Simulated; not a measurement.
# CdGa35N35 at 3 levels of theory: results, times and hardware

The system is a supercell of composition CdGa35N35 with a charge of −1 per cell. A run at the HSE06 level (71 atoms, 1×1×1 shifted k mesh) finished in 65 s, on one NVIDIA H100 GPU and 4 threads of an AMD EPYC 7R13 (Zen 3), building on an earlier run. Every run below took under five minutes.

Cell: 71 atoms, edges of 9.656, 9.656 and 10.487 Å, angles of 90°, 90° and 120°, 11.93 Å³ per atom. Single points with forces, run with an electronic-structure code. Settings: spin-polarised; total moment held. Each run used one NVIDIA H100 GPU and 4 threads of an AMD EPYC 7R13 (Zen 3).

| Method | Basis | k mesh | Gap (eV) | Largest force (eV/Å) | Net moment (μB) | Wall time | Notes |
| --- | --- | --- | --- | --- | --- | --- | --- |
| PBE | PAW (an earlier set), 420 eV | 2×2×2 shifted | 0.18 | 0.262 | 1.00 | 20 s | started from an earlier run; also populations, field gradients and analysis of states |
| r²SCAN | PAW (an earlier set), 500 eV | 2×2×2 shifted | 0.42 | 0.332 | 1.00 | 8.3 s |  |
| HSE06 | PAW (an earlier set), 420 eV | 1×1×1 shifted | 1.18 | 0.327 | 1.00 | 65 s | started from an earlier run; also populations, field gradients and analysis of states |

No ratio to PBE is drawn for r²SCAN or HSE06, since the runs differ in settings.

Each time is the wall time of a single run on a shared host, where other jobs can slow it. Other jobs may have used the GPU too. The program was a development build of December 2026, and later builds may differ in speed. With spin, its times can include a search for a lower state. Gaps lie between the cell's highest filled and lowest empty level on the k mesh. The 1×1×1 mesh is coarse, and a denser one would cost more. The results hold for the settings shown, and need not be converged.
